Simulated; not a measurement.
# K3InP2: results and run times by method

The system is a crystal of composition K3InP2. A relaxation of cell and atoms at the r²SCAN+rVV10 level (6 atoms, 8×8×2 k mesh) needed 86 s, on 2 threads of an Arm Neoverse V1. Every run below took under five minutes.

Starting cell: 6 atoms, space group P4/mmm, edges of 3.077, 3.077 and 15.940 Å, angles of 90°, 25.16 Å³ per atom. Relaxation of cell and atoms, run with an electronic-structure code. Settings: plane waves to 500 eV with PAW; an 8×8×2 k mesh; no spin polarisation. r²SCAN+rVV10 took 86 s on 2 threads of an Arm Neoverse V1. Result: relaxed volume 25.98 Å³/atom, no gap.

Starting cell: 6 atoms, space group P1, edges of 3.074, 3.059 and 15.919 Å, angles of 89.6°, 90.4° and 89.5°, 24.94 Å³ per atom. Relaxation of cell and atoms, computed with an electronic-structure code. Further output: fields on a grid. Settings: plane waves to 420 eV with PAW; a 6×6×2 k mesh; no spin polarisation. PBEsol took 1.8 min on 2 threads of an Arm Neoverse V1. Result: relaxed volume 25.53 Å³/atom, no gap.

The r²SCAN+rVV10 run was launched with `dft run input.yaml --threads 2 --pin off --max-ram 2211MiB --backend cpu --events-out ev --progress --plain --runs-dir out`.

Times are wall-clock times, each measured once on a host shared with other jobs, which makes it rough. The times of the program are those of a development build of December 2026. The results hold for the settings shown, and need not be converged.
